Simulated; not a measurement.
# ZnSiNH5S at 2 levels of theory: results, times and hardware

ZnSiNH5S has 9 atoms, and is taken here as neutral and with spin multiplicity 1. A run at the r²SCAN-D4/def2-SVP level (106 basis functions) finished in 2.4 s, on 2 threads of an Arm Neoverse V1. Every run below took under ten seconds.

Neighbour distances include: Zn–Si 2.51 Å, Si–S 2.00 Å, Si–N 1.74 Å, Si–H 1.46 Å. No bond of normal length joins ZnSiNH3S, H and H, which come within 0.82 Å. Single points, computed with an electronic-structure code. Each one ran with 2 threads of an Arm Neoverse V1.
- r²SCAN-D4 (def2-SVP, 106 functions; no search from other starts): 2.4 s; energy −2524.22080 hartree
- HF (STO-3G, 46 functions): 1.4 s; energy −2492.55102 hartree

No cost ratio is given, since the runs differ in settings.

The r²SCAN-D4/def2-SVP run was launched with `dft run input.yaml --threads 2 --pin off --max-ram 4350MiB --events-out events.jsonl --progress --plain --runs-dir runs`.

Times are wall-clock times, each measured once on a host shared with other jobs, which makes it rough. The times of the program are those of a development build of December 2026. Unless noted, its times include a search for a lower state from other starts. The results hold for the settings shown, and need not be converged.
